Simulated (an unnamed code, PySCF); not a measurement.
# How long does CCSD(T) take for C4H2Cl2F2?

C4H2Cl2F2 (SMILES FC(F)(Cl)C#CCCl) has 10 atoms, and is taken here as neutral and with spin multiplicity 1. A run at the CCSD(T)/def2-SVP level (130 basis functions) took 32 s in the unnamed code, on 2 threads of an Intel Xeon at 2.7 GHz.

Neighbour distances: C–Cl 1.80 Å, C–F 1.35 Å, C–C 1.20 to 1.45 Å, C–H 1.09 Å. TDDFT calculations with polarisability, run with PySCF 2.14.0 (with in-house routines). Settings: def2-SVPD (196 functions); density fitting. Hardware for each run: 1 thread of an Arm Neoverse V1.
- BP86 (3 singlets; Tamm–Dancoff; continuum solvent, tetrahydrofuran): lowest singlet excitation 5.09 eV, HOMO–LUMO gap 4.98 eV
- PBE0 (6 singlets and 2 triplets): lowest singlet excitation 5.65 eV, HOMO–LUMO gap 7.20 eV

Another geometry was used too. Neighbour distances: C–Cl 1.81 Å, C–F 1.35 Å, C–C 1.22 to 1.46 Å, C–H 1.11 Å. Single points, run with the unnamed code. Each run used 2 threads of an Intel Xeon at 2.7 GHz.
- MP2 (def2-TZVPP, 298 functions; 16 frozen orbitals): 15 s; energy −1272.09333 hartree, correlation energy −1.49766 hartree
- CCSD(T) (def2-SVP, 130 functions; 16 frozen orbitals): 32 s; energy −1271.08930 hartree, correlation energy −1.23444 hartree

No cost ratio is given, since the runs differ in settings.

Neighbour distances: C–Cl 1.80 Å, C–F 1.35 Å, C–C 1.20 to 1.45 Å, C–H 1.09 Å. Single point, computed with the unnamed code. Settings: def2-SVP (130 functions); no search from other starts. r²SCAN-D4 took 3.3 s on 2 threads of an Intel Xeon at 2.7 GHz. Result: energy −1272.84572 hartree.

The CCSD(T)/def2-SVP run was launched with `dft run input.yaml --threads 2 --pin off --max-ram 4350MiB --events-out events.jsonl --progress --plain --runs-dir runs`.

Each time is the wall time of a single run on a host shared with other jobs, which makes it rough. The times of the unnamed code are those of a development build of December 2026. Unless noted, its times include a search for a lower state from other starts. The results hold for the settings shown, and need not be converged.
